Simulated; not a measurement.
# The cost of calculations on SrY2S4

The system is a crystal of composition SrY2S4. A run at the r²SCAN level (14 atoms, 5×5×5 k mesh) finished in 99 s, on 1 thread of an Intel Xeon Platinum 8259CL (Cascade Lake). Every run below took under five minutes.

Cell: 14 atoms, space group I-42d, edges of 7.397 Å, angles of 109.4°, 109.4° and 109.6°, 22.25 Å³ per atom. Single points with forces, stress, populations and field gradients, computed with an electronic-structure code. Settings: a 5×5×5 k mesh; no spin polarisation. Each run used 1 thread of an Intel Xeon Platinum 8259CL (Cascade Lake).

| Method | Basis | Gap (eV) | Pressure (GPa) | Largest force (eV/Å) | Wall time | Notes |
| --- | --- | --- | --- | --- | --- | --- |
| PBE | PAW, 420 eV | 2.21 | −0.4 | 0.059 | 52 s |  |
| r²SCAN | PAW, 500 eV | 2.61 | −0.6 | 0.053 | 99 s | also fields on a grid |

No ratio is drawn from the two times, since the runs differ in settings.

The r²SCAN run was launched with `dft run input.yaml --threads 1 --pin off --max-ram 2560MiB --backend cpu --events-out ev --progress --plain --runs-dir out`.

Times are wall-clock times, each measured once on a host shared with other jobs, which makes it rough. The program was a development build of December 2026, and later builds may differ in speed. Gaps are read on the k mesh, which can miss the band edges. Results belong to these settings; their convergence is not shown here.
